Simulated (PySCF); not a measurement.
# What TPSS and B3LYP cost for C5H3O2S

C5H3O2S (SMILES C=C([S-])C#CC(=O)O) has 11 atoms, and is taken here with a charge of −1 and with spin multiplicity 1. A run at the B3LYP-D3(BJ)/ma-def2-SVP level (163 basis functions) took 25 s in PySCF, on 1 thread of an Intel Xeon at 2.5 GHz. Every run below took under five minutes.

Neighbour distances include: C–S 1.73 Å, C–O 1.21 to 1.36 Å, C–C 1.23 to 1.43 Å, O–H 0.97 Å. Single points, computed with PySCF 2.14.0 (with in-house routines). Settings: density fitting. Each one ran with 1 thread of an Intel Xeon at 2.5 GHz.
- TPSS-D3(BJ) (cc-pVDZ, 131 functions; continuum solvent, 1,4-dioxane): 72 s; energy −741.11928 hartree, HOMO–LUMO gap 2.19 eV
- B3LYP-D3(BJ) (ma-def2-SVP, 163 functions; continuum solvent, acetone): 25 s; energy −740.73289 hartree, HOMO–LUMO gap 3.60 eV

No ratio is drawn from the two times, since the runs differ in settings.

Each time is the wall time of a single run on a shared host, where other jobs can slow it. The results hold for the settings shown, and need not be converged.
